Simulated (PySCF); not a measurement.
# What PBE and B3LYP cost for C2H6BNSi

C2H6BNSi (SMILES C#CBN[SiH3]) has 11 atoms, and is taken here as neutral and with spin multiplicity 1. An NMR calculation at the B3LYP/pcSseg-2 level (271 basis functions) took 53 s in PySCF, on 1 thread of an Arm Neoverse V1. Every run below took under five minutes.

Neighbour distances include: Si–N 1.76 Å, C–C 1.22 Å, B–N 1.41 Å, B–C 1.53 Å. NMR calculations, computed with PySCF 2.14.0 (with in-house routines). Settings: pcSseg-2 (271 functions); density fitting. Each one ran with 1 thread of an Arm Neoverse V1.
- BLYP: 57 s; mean C shielding 74.4 ppm, mean H shielding 26.91 ppm, HOMO–LUMO gap 4.68 eV
- PBE: 56 s; mean C shielding 76.4 ppm, mean H shielding 26.61 ppm, HOMO–LUMO gap 4.68 eV
- B3LYP: 53 s; mean C shielding 77.6 ppm, mean H shielding 27.00 ppm, HOMO–LUMO gap 6.39 eV
- LC-ωPBE: 72 s; mean C shielding 80.8 ppm, mean H shielding 26.96 ppm, HOMO–LUMO gap 11.82 eV
- PBE0: 50 s; mean C shielding 80.6 ppm, mean H shielding 26.79 ppm, HOMO–LUMO gap 6.82 eV

On like hardware and at like settings, PBE0 took about 0.89 times as long as PBE. A ratio under one can come from fewer iterations or a quieter host. No ratio to PBE is drawn for B3LYP, because of possibly different loads on the hosts.

Each time is the wall time of a single run on a host shared with other jobs, which makes it rough. Results belong to these settings; their convergence is not shown here.
